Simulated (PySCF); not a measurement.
# C5H11NOSi2 at 2 levels of theory: results, times and hardware

C5H11NOSi2 (SMILES CC#C[Si]1(O)CC[SiH2]N1) has 20 atoms, and is taken here as neutral and with spin multiplicity 1. An NMR calculation at the PBE0/pcSseg-1 level (222 basis functions) needed 63 s in PySCF, on 1 thread of an AMD EPYC 7R43 (Zen 3). Every run below took under five minutes.

Neighbour distances include: Si–O 1.63 Å, Si–N 1.73 to 1.74 Å, Si–C 1.85 to 1.90 Å, C–C 1.20 to 1.53 Å. NMR calculations, run with PySCF 2.14.0 (with in-house routines). Settings: pcSseg-1 (222 functions); density fitting; continuum solvent, dimethylsulfoxide. Each run used 1 thread of an AMD EPYC 7R43 (Zen 3).

| Method | Mean C shielding (ppm) | Mean H shielding (ppm) | HOMO–LUMO gap (eV) | Wall time |
| --- | --- | --- | --- | --- |
| PBE0 | 143.1 | 29.53 | 7.58 | 63 s |
| X3LYP | 138.6 | 29.66 | 7.28 | 47 s |

Each time is the wall time of a single run on a shared host, where other jobs can slow it. Results belong to these settings; their convergence is not shown here.
